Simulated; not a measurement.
The cost of calculations on CH5InSi2

CH5InSi2 has 9 atoms, and is taken here as neutral and with spin multiplicity 1. A run at the r²SCAN-D4/def2-SVP level (101 basis functions) took 1.6 s, on 2 threads of an Intel Xeon Platinum 8375C (Ice Lake).

Neighbour distances include: In–C 2.64 Å, Si–Si 2.28 Å, Si–C 1.82 Å, Si–H 1.48 to 1.53 Å. No bond of normal length joins CH4InSi2 and H, which come within 2.31 Å. Single points, run with an electronic-structure code. Each one ran with 2 threads of an Intel Xeon Platinum 8375C (Ice Lake).

Method     Basis                     Energy (hartree)  HOMO–LUMO gap (eV)  Wall time  Notes
r²SCAN-D4  def2-SVP (101 functions)  −809.91830        2.47                1.6 s      no search from other starts; core potential
HF         STO-3G (55 functions)     −6294.15772       –                   0.71 s

No cost ratio is given, since the runs differ in settings.

The r²SCAN-D4/def2-SVP run was launched with:
    dft run input.yaml --threads 2 --pin off --max-ram 4350MiB --events-out events.jsonl --progress --plain --runs-dir runs

Each time is the wall time of a single run on a shared host, where other jobs can slow it. The times of the program are those of a development build of December 2026. Unless noted, its times include a search for a lower state from other starts. The results hold for the settings shown, and need not be converged.
